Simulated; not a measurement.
# Timings for CHCaFS: r²SCAN, CCSD(T) and more

CHCaFS (SMILES [F][Ca-]1[CH]=[S+]1) has 5 atoms, and is taken here as neutral and with spin multiplicity 1. A run at the CCSD(T)/def2-TZVPP level (154 basis functions) took 67 s, on 1 thread of an Arm Neoverse V1. Every run below took under five minutes.

Neighbour distances include: Ca–S 2.72 Å, Ca–F 1.97 Å, Ca–C 2.39 Å, C–S 1.66 Å. Single points, run with an electronic-structure code. Each one ran with 1 thread of an Arm Neoverse V1.

| Method | Basis | Energy (hartree) | Correlation energy (hartree) | HOMO–LUMO gap (eV) | Dipole (D) | Wall time | Notes |
| --- | --- | --- | --- | --- | --- | --- | --- |
| PBE0 | def2-TZVPD (168 functions) | −1214.00277 | – | 3.70 | 1.76 | 10 s | also forces |
| CCSD(T) | def2-TZVPP (154 functions) | −1213.15732 | −0.85083 | – | – | 67 s | 12 frozen orbitals |

No ratio is drawn from the two times, since the runs differ in settings.

Another geometry was used too. Neighbour distances include: Ca–S 3.51 Å, Ca–F 1.86 Å, Ca–C 2.40 Å, C–S 1.60 Å. Single point, computed with an electronic-structure code. Settings: def2-SVP (75 functions); no search from other starts. r²SCAN-D4 took 2.6 s on 1 thread of an Arm Neoverse V1. Result: energy −1213.90647 hartree.

The CCSD(T)/def2-TZVPP run was launched with `dft run input.yaml --threads 1 --pin off --max-ram 2610MiB --events-out events.jsonl --progress --plain --runs-dir runs`.

Times are wall-clock times, each measured once on a host shared with other jobs, which makes it rough. The program was a development build of December 2026, and later builds may differ in speed. Unless noted, its times include a search for a lower state from other starts. Results belong to these settings; their convergence is not shown here.
